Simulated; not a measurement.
# How long does PBE0 take for MgNHS?

MgNHS (SMILES [NH]1[Mg][S]1) has 4 atoms, and is taken here as neutral and with spin multiplicity 1. A run at the PBE0/def2-TZVPD level (127 basis functions) took 9.9 s, on 1 thread of an Intel Xeon at 2.5 GHz (Skylake/Cascade Lake). Every run below took under a minute.

Neighbour distances: Mg–S 2.47 Å, N–S 1.65 Å, Mg–N 2.09 Å, N–H 1.02 Å. Single points, computed with an electronic-structure code. Each one ran with 1 thread of an Intel Xeon at 2.5 GHz (Skylake/Cascade Lake).

| Method | Basis | Energy (hartree) | Wall time | Notes |
| --- | --- | --- | --- | --- |
| r²SCAN-D4 | def2-SVP (55 functions) | −653.24025 | 3.6 s | no search from other starts |
| HF | STO-3G (24 functions) | −644.40560 | 0.45 s |  |

No cost ratio is given, since the runs differ in settings.

Another geometry was used too. Neighbour distances: Mg–S 2.61 Å, N–S 1.72 Å, Mg–N 2.02 Å, N–H 1.03 Å. Single point with forces, run with an electronic-structure code. Settings: def2-TZVPD (127 functions). PBE0 took 9.9 s on 1 thread of an Intel Xeon at 2.5 GHz (Skylake/Cascade Lake). Result: energy −653.28682 hartree, HOMO–LUMO gap 1.15 eV, dipole 2.80 D.

The PBE0/def2-TZVPD run was launched with `dft run input.yaml --threads 1 --pin off --max-ram 2610MiB --events-out events.jsonl --progress --plain --runs-dir runs`.

Each time is the wall time of a single run on a host shared with other jobs, which makes it rough. The times of the program are those of a development build of December 2026. Unless noted, its times include a search for a lower state from other starts. The results hold for the settings shown, and need not be converged.
